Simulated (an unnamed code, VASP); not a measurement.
# Ga12Al12N24: results and run times by method

The system is an interface cell of composition Ga12Al12N24. A run at the HSE06 level (48 atoms, 3×4×1 k mesh) finished in 36 s in the unnamed code, on one NVIDIA GB300 GPU and 8 threads of an Arm Neoverse V2.

Cell: 48 atoms, edges of 5.186, 3.183 and 32.430 Å, angles of 90°. Single points with forces, populations and analysis of states, run with the unnamed code. Settings: a 3×4×1 k mesh; no spin polarisation. Hardware for each run: one NVIDIA GB300 GPU and 8 threads of an Arm Neoverse V2.
- r²SCAN (plane waves to 500 eV with PAW): 3.9 s; gap 2.68 eV, largest force 0.086 eV/Å
- HSE06 (plane waves to 420 eV with PAW): 36 s; gap 3.52 eV, largest force 0.079 eV/Å

No cost ratio is given, since the runs differ in settings.

Another structure of this composition: 48 atoms, edges of 5.073, 3.114 and 32.878 Å, angles of 90°. Single point with forces and stress, computed with VASP 6.6.1. Settings: plane waves to 520 eV with PAW (Al, Ga_d, N); a 4×6×1 k mesh; no spin polarisation. PBEsol result: gap 2.33 eV, largest force 0.013 eV/Å.

The HSE06 run was launched with `dft run in.yaml --threads 8 --pin off --max-ram 118750MiB --runs-dir r --events-out ev --progress --plain --backend cuda --devices 0,`.

Each time is the wall time of a single run on a host shared with other jobs, which makes it rough. Other jobs may have used the GPU too. The times of the unnamed code are those of a development build of December 2026. Gaps lie between the cell's highest filled and lowest empty level on the k mesh. Results belong to these settings; their convergence is not shown here.
